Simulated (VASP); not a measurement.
# Timings for PaGa: PBE and HSE06

The system is a crystal of composition PaGa. A run at the HSE06 level (2 atoms, 6×6×6 k mesh) finished in 33 min in VASP, with 4 MPI ranks on an AMD EPYC 9R45 (Zen 5).

Cell: 2 atoms, space group Pm-3m, edges of 3.638 Å, angles of 90°, 24.07 Å³ per atom. Single points with populations, computed with VASP 6.6.1. Settings: a 6×6×6 k mesh; spin-polarised.

| Method | Basis | Gap (eV) | Pressure (GPa) | Net moment (μB) | Wall time | Hardware | Notes |
| --- | --- | --- | --- | --- | --- | --- | --- |
| PBE+U | PAW (Ga_d, Pa), 500 eV | none | −5.6 | 0.00 | 2.5 min | 1 MPI rank, AMD EPYC (Zen 5) | U = 3 eV on Pa |
| HSE06 | PAW (Ga_d, Pa), 400 eV | none | −3.5 | 1.65 | 33 min | 4 MPI ranks, AMD EPYC 9R45 (Zen 5) |  |

No cost ratio is given, since the runs differ in hardware and settings. The time of HSE06 includes a first step with PBE, which took 6.6 s.

Each step of the HSE06 run was launched with `mpirun -np 4 vasp_std > vasp.out`.

Each time is the wall time of a single run on a host shared with other jobs, which makes it rough. Results belong to these settings; their convergence is not shown here.
